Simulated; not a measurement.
# The cost of calculations on Mg16Si15P33

The system is a supercell of composition Mg16Si15P33 with a charge of +1 per cell. A run at the HSE06 level (64 atoms, 1×1×1 shifted k mesh) finished in 51 s, on one NVIDIA H100 GPU and 2 threads of an AMD EPYC 7R13 (Zen 3).

Cell: 64 atoms, edges of 11.466, 11.466 and 10.082 Å, angles of 90°, 20.71 Å³ per atom. Single point with forces, populations and analysis of states, run with an electronic-structure code. Settings: plane waves to 420 eV with PAW; a 1×1×1 shifted k mesh; no spin polarisation; symmetry off. HSE06 took 51 s on one NVIDIA H100 GPU and 2 threads of an AMD EPYC 7R13 (Zen 3). Result: gap 2.63 eV, largest force 0.073 eV/Å.

Starting cell: 64 atoms, edges of 11.466, 11.466 and 10.082 Å, angles of 90°, 20.71 Å³ per atom. Its atoms' positions may differ from those above. Relaxation of the atoms, run with an electronic-structure code. Further output: populations and fields on a grid. Settings: plane waves to 420 eV with PAW; a 1×1×1 shifted k mesh; no spin polarisation; symmetry off. PBEsol took 16 s on one NVIDIA H100 GPU and 2 threads of an AMD EPYC 7R13 (Zen 3). Result: gap 1.79 eV.

The HSE06 run was launched with `dft run in.yaml --threads 2 --pin off --max-ram 20900MiB --runs-dir r --events-out ev --progress --plain --backend cuda --devices 0, --max-vram 18GiB`.

Each time is the wall time of a single run on a shared host, where other jobs can slow it. Other jobs may have used the GPU too. The times of the program are those of a development build of December 2026. Gaps lie between the cell's highest filled and lowest empty level on the k mesh. The results hold for the settings shown, and need not be converged.
